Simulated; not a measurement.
Timings for C2NaOTe: MP2 and CCSD(T)

C2NaOTe (SMILES O=C=[C]1[Na-][Te]1) has 5 atoms, and is taken here with a charge of −1 and with spin multiplicity 3, which need not be its ground state. A run at the CCSD(T)/def2-SVPD level (116 basis functions) took 2.0 min, on 2 threads of an Arm Neoverse V1. Every run below took under five minutes.

Neighbour distances include: Na–Te 3.43 Å, C–Te 2.04 Å, Na–C 2.49 Å, C–O 1.19 Å. Single points, run with an electronic-structure code. Settings: unrestricted; core potential. Each one ran with 2 threads of an Arm Neoverse V1.

Method   Basis                        Energy (hartree)  Correlation energy (hartree)  Wall time  Notes
MP2      def2-TZVPPD (208 functions)  −580.67776        −1.15953                      61 s       8 frozen orbitals
CCSD(T)  def2-SVPD (116 functions)    −579.89289        −0.61608                      2.0 min    8 frozen orbitals

No ratio is drawn from the two times, since the runs differ in settings.

The CCSD(T)/def2-SVPD run was launched with:
    dft run input.yaml --threads 2 --pin off --max-ram 4350MiB --events-out events.jsonl --progress --plain --runs-dir runs

Each time is the wall time of a single run on a host shared with other jobs, which makes it rough. The times of the program are those of a development build of December 2026. Unless noted, its times include a search for a lower state from other starts. The results hold for the settings shown, and need not be converged.
